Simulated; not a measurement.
# The cost of calculations on SrPd2P2

The system is a crystal of composition SrPd2P2. A run at the HSE06 level (5 atoms, 4×4×4 k mesh) needed 35 s, on 4 threads of an Arm Neoverse N1. Every run below took under five minutes.

Starting cell: 5 atoms, space group I4/mmm, edges of 5.734 Å, angles of 136.5°, 136.5° and 63.3°, 17.66 Å³ per atom. Relaxations of cell and atoms, run with an electronic-structure code. Settings: a 12×12×12 k mesh; no spin polarisation.

| Method | Basis | Relaxed volume (Å³/atom) | Gap (eV) | Wall time | Hardware |
| --- | --- | --- | --- | --- | --- |
| PBE | PAW, 420 eV | 17.93 | none | 2.8 min | 1 thread, Arm Neoverse V1 |
| r²SCAN | PAW, 500 eV | 17.63 | none | 2.5 min | 1 thread, Arm Neoverse V2 |

No cost ratio is given, since the runs differ in hardware and settings.

Another cell: 5 atoms, space group I4/mmm, edges of 5.730 Å, angles of 136.4°, 136.4° and 63.3°, 17.63 Å³ per atom. Single points with forces and stress, run with an electronic-structure code. Settings: plane waves to 420 eV with PAW; no spin polarisation. Each one ran with 4 threads of an Arm Neoverse N1.

| Method | k mesh | Gap (eV) | Pressure (GPa) | Largest force (eV/Å) | Wall time | Notes |
| --- | --- | --- | --- | --- | --- | --- |
| PBEsol | 6×6×6 | none | −3.4 | 0.347 | 4.4 s | also fields on a grid |
| HSE06 | 4×4×4 | none | −1.0 | 0.036 | 35 s |  |

No ratio is drawn from the two times, since the runs differ in settings.

The HSE06 run was launched with `dft run input.yaml --threads 4 --pin off --max-ram 4608MiB --backend cpu --events-out ev --progress --plain --runs-dir out`.

Times are wall-clock times, each measured once on a shared host, where other jobs can slow it. The times of the program are those of a development build of December 2026. The 4×4×4 mesh is coarse, and a denser one would cost more. Results belong to these settings; their convergence is not shown here.
